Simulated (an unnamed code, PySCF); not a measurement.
# The cost of calculations on C7H9

C7H9 (SMILES CC1=CC=C[CH+]C1) has 16 atoms, and is taken here with a charge of +1 and with spin multiplicity 1. A run at the CCSD(T)/def2-SVP level (143 basis functions) took 23 s in the unnamed code, on 4 threads of an Arm Neoverse V1. Every run below took under a minute.

Neighbour distances: C–C 1.38 to 1.49 Å, C–H 1.10 to 1.12 Å. Single points, computed with the unnamed code. Each one ran with 4 threads of an Arm Neoverse V1.

| Method | Basis | Energy (hartree) | Correlation energy (hartree) | Wall time | Notes |
| --- | --- | --- | --- | --- | --- |
| MP2 | def2-TZVPP (343 functions) | −271.25282 | −1.10186 | 8.7 s | 7 frozen orbitals |
| CCSD(T) | def2-SVP (143 functions) | −270.87247 | −1.01401 | 23 s | 7 frozen orbitals |

No ratio is drawn from the two times, since the runs differ in settings.

Another geometry was used too. Neighbour distances: C–C 1.36 to 1.48 Å, C–H 1.09 to 1.11 Å. NMR calculation, run with PySCF 2.14.0 (with in-house routines). Settings: pcSseg-1 (164 functions); density fitting; PBE0. Result: mean C shielding 48.6 ppm, mean H shielding 25.23 ppm, HOMO–LUMO gap 4.57 eV.

Another geometry was used too. Neighbour distances: C–C 1.36 to 1.47 Å, C–H 1.08 to 1.10 Å. Single point, run with the unnamed code. Settings: def2-SVP (143 functions); no search from other starts. r²SCAN-D4 took 1.8 s on 4 threads of an Arm Neoverse V1. Result: energy −271.51264 hartree.

The CCSD(T)/def2-SVP run was launched with `dft run input.yaml --threads 4 --pin off --max-ram 7830MiB --events-out events.jsonl --progress --plain --runs-dir runs`.

Each time is the wall time of a single run on a host shared with other jobs, which makes it rough. The unnamed code was a development build of December 2026, and later builds may differ in speed. Unless noted, its times include a search for a lower state from other starts. The results hold for the settings shown, and need not be converged.
